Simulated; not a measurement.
# What PBE and PBE0 cost for Sn4Ge3

Sn4Ge3 has 7 atoms, and is taken here with a charge of −1 and with spin multiplicity 2. A run at the PBE0-D4/def2-SVP level (200 basis functions) finished in 20 s, on 4 threads of an AMD EPYC 7B13 (Zen 3).

Neighbour distances: Sn–Sn 3.03 to 3.10 Å, Sn–Ge 2.81 to 2.98 Å, Ge–Ge 2.61 to 2.62 Å. Single points, computed with an electronic-structure code. Settings: def2-SVP (200 functions); unrestricted; no search from other starts; core potential. Each run used 4 threads of an AMD EPYC 7B13 (Zen 3).
- PBE-D4 (started from an earlier run): 7.0 s; energy −7086.85075 hartree
- LC-ωPBE (started from an earlier run): 29 s; energy −7086.93226 hartree
- PBE0-D4: 20 s; energy −7087.01794 hartree

No ratio to PBE-D4 is drawn for LC-ωPBE or PBE0-D4, because of different settings or a start from an earlier run. The highest filled level lies above zero in at least one run, where the extra charge is then held only by the finite basis.

The PBE0-D4 run was launched with `dft run in.yaml --threads 4 --pin off --events-out ev --progress --plain --max-ram 4787MiB`.

Each time is the wall time of a single run on a host shared with other jobs, which makes it rough. The program was a development build of December 2026, and later builds may differ in speed. Results belong to these settings; their convergence is not shown here.
